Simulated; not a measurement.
# Zn3H12O3 at 9 levels of theory: results, times and hardware

Zn3H12O3 has 18 atoms, and is taken here as neutral and with spin multiplicity 1. A run at the RPA@PBE/def2-TZVP level (309 basis functions) finished in 30 s, on 4 threads of an Arm Neoverse N1, building on an earlier run.

Neighbour distances: Zn–O 2.31 to 2.32 Å, Zn–H 1.56 to 1.57 Å, O–H 0.97 Å. Single points, computed with an electronic-structure code. Settings: no search from other starts. Hardware for each run: 4 threads of an Arm Neoverse N1.

| Method | Basis | Energy (hartree) | Correlation energy (hartree) | HOMO–LUMO gap (eV) | Dipole (D) | Wall time | Notes |
| --- | --- | --- | --- | --- | --- | --- | --- |
| PBE-D4 | def2-TZVP (309 functions) | −5570.05780 | – | 4.60 | 0.03 | 11 s | started from an earlier run; also forces |
| r²SCAN-D4 | def2-TZVP (309 functions) | −5570.96523 | – | 5.38 | – | 18 s | started from an earlier run |
| HF | aug-cc-pVDZ (354 functions) | −5565.05564 | – | – | – | 21 s |  |
| B3LYP-D4 | def2-TZVP (309 functions) | −5571.30654 | – | 6.09 | – | 21 s | started from an earlier run |
| HSE06-D4 | def2-TZVP (309 functions) | −5570.10070 | – | 5.79 | – | 23 s | started from an earlier run |
| PBE0-D4 | def2-TZVP (309 functions) | −5570.11898 | – | 6.56 | – | 24 s | started from an earlier run |
| PBE-QIDH | def2-TZVP (309 functions) | −5569.24326 | – | – | – | 31 s | 30 frozen orbitals; started from an earlier run |
| MP2 | def2-TZVP (309 functions) | −5567.08975 | −2.09785 | – | – | 21 s | 30 frozen orbitals; started from an earlier run |
| RPA@PBE | def2-TZVP (309 functions) | −5567.77868 | −2.95146 | – | – | 30 s | 30 frozen orbitals; started from an earlier run |

No ratio to PBE-D4/def2-TZVP is drawn for the higher levels, since the runs differ in settings.

The RPA@PBE/def2-TZVP run was launched with `dft run in.yaml --threads 4 --pin off --events-out ev --progress --plain --max-ram 4787MiB`.

Each time is the wall time of a single run on a shared host, where other jobs can slow it. The times of the program are those of a development build of December 2026. The results hold for the settings shown, and need not be converged.
